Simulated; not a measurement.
# How long does PBE0 take for C12H5F17?

C12H5F17 (SMILES C#CCCC(F)(F)C(F)(F)C(F)(F)C(F)(F)C(F)(F)C(F)(F)C(F)(F)C(F)(F)F) has 34 atoms, and is taken here as neutral and with spin multiplicity 3, which need not be its ground state. A run at the PBE0-D4/def2-TZVP level (929 basis functions) took 18 s, on one NVIDIA H100 GPU and 2 threads of an AMD EPYC 7R13 (Zen 3).

Neighbour distances: C–F 1.34 to 1.37 Å, C–C 1.22 to 1.58 Å, C–H 1.08 to 1.11 Å. Single points, run with an electronic-structure code. Settings: def2-TZVP (929 functions); unrestricted; no search from other starts; density fitting. Each one ran with one NVIDIA H100 GPU and 2 threads of an AMD EPYC 7R13 (Zen 3).
- PBE-D4 (started from an earlier run): 17 s; energy −2156.14795 hartree
- PBE0-D4: 18 s; energy −2156.14914 hartree

No ratio is drawn from the two times, since the runs differ in settings.

The PBE0-D4 run was launched with `dft run in.yaml --threads 2 --pin off --events-out ev --progress --plain --max-ram 31744MiB --backend cuda --devices 0, --max-vram 18GiB`.

Times are wall-clock times, each measured once on a shared host, where other jobs can slow it. Other jobs may have used the GPU too. The program was a development build of December 2026, and later builds may differ in speed. Results belong to these settings; their convergence is not shown here.
